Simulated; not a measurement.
How long does RPA@PBE take for Sn11PH22?

Sn11PH22 has 34 atoms, and is taken here as neutral and with spin multiplicity 2. A run at the RPA@PBE/def2-SVP level (414 basis functions) needed 17 s, on one NVIDIA H100 GPU and 2 threads of an AMD EPYC 7R13 (Zen 3), building on an earlier run.

Neighbour distances: Sn–Sn 2.81 to 2.86 Å, Sn–P 2.56 to 2.78 Å, Sn–H 1.73 to 1.75 Å, P–H 1.44 Å. Single points, run with an electronic-structure code. Settings: unrestricted; no search from other starts; core potential; started from an earlier run. Each run used one NVIDIA H100 GPU and 2 threads of an AMD EPYC 7R13 (Zen 3).

Method      Basis                      Energy (hartree)  Correlation energy (hartree)  Dipole (D)  Wall time  Notes
PBE-D4      def2-TZVP (719 functions)  −2711.79006       –                             2.13        15 s       density fitting; also forces
B97M-V      def2-TZVP (719 functions)  −2711.90520       –                             –           23 s       density fitting
r²SCAN-D4   def2-TZVP (719 functions)  −2712.84428       –                             –           15 s       density fitting
PBE0-D4     def2-TZVP (719 functions)  −2711.94702       –                             –           14 s       density fitting
r²SCANh-D4  def2-TZVP (719 functions)  −2712.72135       –                             –           13 s       density fitting
MP2         def2-SVP (414 functions)   −2701.62750       −1.37541                      –           12 s       49 frozen orbitals
RPA@PBE     def2-SVP (414 functions)   −2702.60395       −2.56926                      –           17 s       49 frozen orbitals

No ratio to PBE-D4/def2-TZVP is drawn for the higher levels, since the runs differ in settings.

The RPA@PBE/def2-SVP run was launched with:
    dft run in.yaml --threads 2 --pin off --events-out ev --progress --plain --max-ram 32768MiB --backend cuda --devices 0, --max-vram 18GiB

Times are wall-clock times, each measured once on a shared host, where other jobs can slow it. Other jobs may have used the GPU too. The program was a development build of December 2026, and later builds may differ in speed. The results hold for the settings shown, and need not be converged.
